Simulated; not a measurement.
# What PBE and PBE0 cost for C10BrCo3O9

C10BrCo3O9 has 23 atoms, and is taken here with a charge of +1 and with spin multiplicity 2. A run at the PBE0-D4/def2-TZVP level (772 basis functions) finished in 39 s, on one NVIDIA H100 GPU and 2 threads of an AMD EPYC 7R13 (Zen 3).

Neighbour distances: Co–Co 2.46 Å, C–Br 1.88 Å, Co–C 1.76 to 1.89 Å, C–O 1.16 Å. Single points, computed with an electronic-structure code. Settings: def2-TZVP (772 functions); unrestricted; no search from other starts; density fitting. Hardware for each run: one NVIDIA H100 GPU and 2 threads of an AMD EPYC 7R13 (Zen 3).

| Method | Energy (hartree) | Wall time | Notes |
| --- | --- | --- | --- |
| LDA | −7761.79366 | 18 s | started from an earlier run |
| PBE-D4 | −7778.94989 | 22 s | started from an earlier run |
| PBE0-D4 | −7778.75067 | 39 s |  |

No ratio to PBE-D4 is drawn for PBE0-D4, since the runs differ in settings. ⟨S²⟩ of the unrestricted determinant reaches 1.30, against 0.75 for a pure spin state.

The PBE0-D4 run was launched with `dft run in.yaml --threads 2 --pin off --events-out ev --progress --plain --max-ram 22528MiB --backend cuda --devices 0, --max-vram 18GiB`.

Each time is the wall time of a single run on a host shared with other jobs, which makes it rough. Other jobs may have used the GPU too. The program was a development build of December 2026, and later builds may differ in speed. Results belong to these settings; their convergence is not shown here.
